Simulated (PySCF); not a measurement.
# The cost of calculations on C5H6N2O

C5H6N2O (SMILES c1noc(C2CC2)n1) has 14 atoms, and is taken here as neutral and with spin multiplicity 1. A TDDFT calculation at the PBE0/def2-SVPD level (211 basis functions) took 39 s in PySCF, on 1 thread of an Arm Neoverse V1. Every run below took under a minute.

Neighbour distances include: N–O 1.36 Å, C–O 1.34 Å, C–N 1.30 to 1.35 Å, C–C 1.45 to 1.51 Å. TDDFT calculations with polarisability, computed with PySCF 2.14.0 (with in-house routines). Settings: density fitting. Each one ran with 1 thread of an Arm Neoverse V1.

| Method | Basis | Lowest singlet excitation (eV) | HOMO–LUMO gap (eV) | Wall time | Notes |
| --- | --- | --- | --- | --- | --- |
| PBE0 | def2-SVPD (211 functions) | 6.11 | 7.18 | 39 s | 6 singlets and 2 triplets; also fields on a grid |
| ωB97X-D | 6-31++G** (180 functions) | 6.33 | 10.64 | 22 s | 1 singlet |

No ratio is drawn from the two times, since the runs differ in settings.

Each time is the wall time of a single run on a shared host, where other jobs can slow it. The results hold for the settings shown, and need not be converged.
